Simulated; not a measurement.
# AlSi12O24: results and run times by method

The system is a supercell of composition AlSi12O24 with a charge of +1 per cell. A run at the HSE06 level (37 atoms, 1×1×1 shifted k mesh) took 13 s, on 8 threads of an Intel Xeon Platinum 8559C (Emerald Rapids). Every run below took under a minute.

Cell: 37 atoms, edges of 7.454, 7.454 and 10.042 Å, angles of 70.3°, 70.3° and 71.4°, 13.00 Å³ per atom. Single points with forces, computed with an electronic-structure code. Settings: no spin polarisation. Hardware for each run: 8 threads of an Intel Xeon Platinum 8559C (Emerald Rapids).

| Method | Basis | k mesh | Gap (eV) | Largest force (eV/Å) | Wall time |
| --- | --- | --- | --- | --- | --- |
| LDA | PAW (an earlier set), 420 eV | 1×1×1 shifted | 2.87 | 0.459 | 1.8 s |
| PBE | PAW (an earlier set), 420 eV | 2×2×2 shifted | 2.73 | 0.053 | 3.6 s |
| r²SCAN | PAW (an earlier set), 500 eV | 1×1×1 shifted | 3.11 | 0.460 | 3.0 s |
| HSE06 | PAW (an earlier set), 420 eV | 1×1×1 shifted | 3.88 | 0.534 | 13 s |

On like hardware and at like settings, HSE06 took about 7.2 times as long as LDA. No ratio to LDA is drawn for r²SCAN, since the runs differ in settings. The gap is 1.01 eV wider with HSE06 than with LDA.

The HSE06 run was launched with `dft run input.yaml --threads 8 --pin off --max-ram 19783MiB --backend cpu --events-out ev --progress --plain --runs-dir out`.

Times are wall-clock times, each measured once on a host shared with other jobs, which makes it rough. The program was a development build of December 2026, and later builds may differ in speed. Gaps lie between the cell's highest filled and lowest empty level on the k mesh. The 1×1×1 mesh is coarse, and a denser one would cost more. Results belong to these settings; their convergence is not shown here.
